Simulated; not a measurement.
# How long does RPA@PBE take for Sn3O3Cl6?

Sn3O3Cl6 has 12 atoms, and is taken here as neutral and with spin multiplicity 1. A run at the RPA@PBE/def2-SVP level (228 basis functions) took 16 s, on 4 threads of an Arm Neoverse V2, building on an earlier run. Every run below took under a minute.

Neighbour distances: Sn–Cl 2.34 Å, Sn–O 1.99 Å. Single points, run with an electronic-structure code. Settings: no search from other starts; core potential; started from an earlier run. Each one ran with 4 threads of an Arm Neoverse V2.

| Method | Basis | Energy (hartree) | Correlation energy (hartree) | HOMO–LUMO gap (eV) | Wall time | Notes |
| --- | --- | --- | --- | --- | --- | --- |
| PBE-D4 | def2-SVP (228 functions) | −3627.74469 | – | 3.10 | 5.5 s |  |
| r²SCAN-D4 | def2-TZVP (465 functions) | −3630.33941 | – | 3.70 | 30 s |  |
| PBE0-D4 | def2-SVP (228 functions) | −3627.97503 | – | 5.45 | 11 s |  |
| MP2 | def2-SVP (228 functions) | −3622.59431 | −1.65617 | – | 13 s | 45 frozen orbitals |
| RPA@PBE | def2-SVP (228 functions) | −3623.33239 | −2.56856 | – | 16 s | 45 frozen orbitals |

No ratio to PBE-D4/def2-SVP is drawn for the higher levels, because of different settings or a start from an earlier run.

The RPA@PBE/def2-SVP run was launched with `dft run in.yaml --threads 4 --pin off --events-out ev --progress --plain --max-ram 6963MiB`.

Each time is the wall time of a single run on a shared host, where other jobs can slow it. The times of the program are those of a development build of December 2026. The results hold for the settings shown, and need not be converged.
